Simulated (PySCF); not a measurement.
# The cost of calculations on C3H7N2PSi

C3H7N2PSi has 14 atoms, and is taken here as neutral and with spin multiplicity 1. An NMR calculation at the PBE0/pcSseg-1 level (168 basis functions) needed 21 s in PySCF, on 1 thread of an Arm Neoverse V1. Every run below took under a minute.

Neighbour distances include: C–P 1.75 to 1.80 Å, Si–C 1.96 Å, N–N 1.32 Å, C–N 1.30 to 1.41 Å. No bond of normal length joins C3H6N2PSi and H, which come within 1.34 Å. TDDFT calculation with polarisability, computed with PySCF 2.14.0 (with in-house routines). Settings: def2-SVPD (204 functions); density fitting. ωB97X-D (5 singlets and 2 triplets) took 34 s on 1 thread of an Arm Neoverse V1. Result: lowest singlet excitation 5.31 eV, HOMO–LUMO gap 9.39 eV.

The geometry is the same as above. NMR calculation with field gradients, run with PySCF 2.14.0 (with in-house routines). Settings: pcSseg-1 (168 functions); density fitting. PBE0 took 21 s on 1 thread of an Arm Neoverse V1. Result: mean C shielding 44.4 ppm, mean H shielding 24.18 ppm, HOMO–LUMO gap 5.99 eV.

Each time is the wall time of a single run on a shared host, where other jobs can slow it. The results hold for the settings shown, and need not be converged.
